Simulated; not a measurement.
# How long does B3LYP take for AlSiH6O2F?

AlSiH6O2F has 11 atoms, and is taken here as neutral and with spin multiplicity 1. A geometry optimisation at the B3LYP-D4/cc-pVDZ level (108 basis functions) took 35 s, on 2 threads of an Intel Xeon 6975P-C (Granite Rapids). Every run below took under a minute.

Neighbour distances at the start include: Al–F 1.69 Å, Si–O 1.71 Å, Al–O 1.72 Å, Si–H 1.49 to 1.50 Å. No bond of normal length joins AlH2OF and SiH4O, which come within 1.87 Å. Geometry optimisation, computed with an electronic-structure code. Settings: cc-pVDZ (108 functions). B3LYP-D4 took 35 s on 2 threads of an Intel Xeon 6975P-C (Granite Rapids). Result: energy −786.05681 hartree, dipole 3.05 D.

Neighbour distances at the start include: Al–F 1.69 Å, Si–O 1.70 Å, Al–O 1.72 Å, Si–H 1.50 Å. No bond of normal length joins AlH2OF and SiH4O, which come within 2.12 Å. Geometry optimisation, run with an electronic-structure code. Settings: 6-31G* (95 functions). PBE-D4 took 47 s on 2 threads of an Arm Neoverse V2. Result: energy −785.40242 hartree, dipole 2.40 D.

The B3LYP-D4/cc-pVDZ run was launched with `dft run input.yaml --threads 2 --pin off --max-ram 3072MiB --backend cpu --events-out ev --progress --plain --runs-dir out`.

Each time is the wall time of a single run on a host shared with other jobs, which makes it rough. The times of the program are those of a development build of December 2026. Unless noted, its times include a search for a lower state from other starts. Results belong to these settings; their convergence is not shown here.
